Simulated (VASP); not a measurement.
# How long does r²SCAN take for MgH8O10I2?

The system is a periodic cell of composition MgH8O10I2. A run at the r²SCAN level (42 atoms, 3×4×3 k mesh) finished in 6.8 min in VASP, on one NVIDIA H100 GPU and 4 MPI ranks on an AMD EPYC 7R13 (Zen 3). Every run below took under ten minutes.

Cell: 42 atoms, space group P2_1/c, edges of 8.435, 6.702 and 8.538 Å, angles of 90°, 100.1° and 90°, 11.31 Å³ per atom. Single points with forces, stress and field gradients, computed with VASP 6.6.1. Settings: a 3×4×3 k mesh; no spin polarisation. Hardware for each run: one NVIDIA H100 GPU and 4 MPI ranks on an AMD EPYC 7R13 (Zen 3).

| Method | Basis | Gap (eV) | Pressure (GPa) | Largest force (eV/Å) | Wall time |
| --- | --- | --- | --- | --- | --- |
| PBE | PAW (H, I, Mg, O), 520 eV | 4.16 | −0.1 | 0.041 | 5.9 min |
| r²SCAN | PAW (H, I, Mg, O), 580 eV | 4.61 | −4.2 | 0.879 | 6.8 min |

No ratio is drawn from the two times, since the runs differ in settings. The time of r²SCAN includes a first step with PBE, which took 3.2 min. A busy host probably lengthened the runs of PBE and r²SCAN.

Each step of the r²SCAN run was launched with `mpirun -np 4 vasp_std > vasp.out`.

Times are wall-clock times, each measured once on a host shared with other jobs, which makes it rough. Other jobs may have used the GPU too. Gaps are read on the k mesh, which can miss the band edges. The results hold for the settings shown, and need not be converged.
